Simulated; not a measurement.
# B2Si2H8: results and run times by method

B2Si2H8 has 12 atoms, and is taken here as neutral and with spin multiplicity 1. A run at the CCSD(T)/def2-SVP level (104 basis functions) needed 3.3 s, on 2 threads of an Intel Xeon 6975P-C (Granite Rapids). Every run below took under ten seconds.

Neighbour distances: B–Si 2.11 to 2.35 Å, B–B 1.50 Å, Si–H 1.49 to 1.50 Å, B–H 1.19 Å. Single points, computed with an electronic-structure code. Hardware for each run: 2 threads of an Intel Xeon 6975P-C (Granite Rapids).
- MP2 (def2-TZVPP, 258 functions; 12 frozen orbitals): 3.9 s; energy −632.32583 hartree, correlation energy −0.48870 hartree
- CCSD(T) (def2-SVP, 104 functions; 12 frozen orbitals): 3.3 s; energy −632.05918 hartree, correlation energy −0.48469 hartree

No cost ratio is given, since the runs differ in settings.

The CCSD(T)/def2-SVP run was launched with `dft run input.yaml --threads 2 --pin off --max-ram 4350MiB --events-out events.jsonl --progress --plain --runs-dir runs`.

Times are wall-clock times, each measured once on a host shared with other jobs, which makes it rough. The program was a development build of December 2026, and later builds may differ in speed. Unless noted, its times include a search for a lower state from other starts. Results belong to these settings; their convergence is not shown here.
